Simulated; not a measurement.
# What HF and r²SCAN cost for C3H5Ge

C3H5Ge has 9 atoms, and is taken here with a charge of +1 and with spin multiplicity 1. A run at the r²SCAN-D4/def2-SVP level (99 basis functions) finished in 2.5 s, on 2 threads of an Intel Xeon at 2.5 GHz (Skylake/Cascade Lake). Every run below took under ten seconds.

Neighbour distances: Ge–C 1.93 Å, C–C 1.47 to 1.55 Å, C–H 1.08 to 1.09 Å. Single points, computed with an electronic-structure code. Each run used 2 threads of an Intel Xeon at 2.5 GHz (Skylake/Cascade Lake).
- r²SCAN-D4 (def2-SVP, 99 functions; no search from other starts): 2.5 s; energy −2193.55986 hartree, HOMO–LUMO gap 2.84 eV
- HF (STO-3G, 38 functions): 0.49 s; energy −2166.62231 hartree

No cost ratio is given, since the runs differ in settings.

The r²SCAN-D4/def2-SVP run was launched with `dft run input.yaml --threads 2 --pin off --max-ram 4350MiB --events-out events.jsonl --progress --plain --runs-dir runs`.

Each time is the wall time of a single run on a shared host, where other jobs can slow it. The program was a development build of December 2026, and later builds may differ in speed. Unless noted, its times include a search for a lower state from other starts. The results hold for the settings shown, and need not be converged.
